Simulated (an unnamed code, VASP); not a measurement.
# Na2HgI4: results and run times by method

The system is a crystal of composition Na2HgI4. A relaxation of cell and atoms at the r²SCAN+rVV10 level (7 atoms, 6×6×6 k mesh) needed 1.9 min in the unnamed code, on 4 threads of an Arm Neoverse V1.

Starting cell: 7 atoms, space group I4/mmm, edges of 8.939 Å, angles of 141.2°, 141.2° and 56.1°, 39.83 Å³ per atom. Relaxation of cell and atoms, computed with the unnamed code. Settings: plane waves to 500 eV with PAW; a 6×6×6 k mesh; no spin polarisation. r²SCAN+rVV10 took 1.9 min on 4 threads of an Arm Neoverse V1. Result: relaxed volume 40.07 Å³/atom, gap 0.85 eV.

The cell is the same as at the start above. Single point with forces and stress, run with VASP 6.6.1. Settings: plane waves to 500 eV with PAW (Hg, I, Na_pv); a 6×6×6 k mesh; no spin polarisation; PBEsol, with 1 MPI rank on an Intel Xeon. Result: gap 0.56 eV, pressure 0.1 GPa, largest force 0.014 eV/Å.

The r²SCAN+rVV10 run was launched with `dft run input.yaml --threads 4 --pin off --max-ram 4608MiB --backend cpu --events-out ev --progress --plain --runs-dir out`.

Times are wall-clock times, each measured once on a shared host, where other jobs can slow it. The unnamed code was a development build of December 2026, and later builds may differ in speed. Gaps are read on the k mesh, which can miss the band edges. The results hold for the settings shown, and need not be converged.
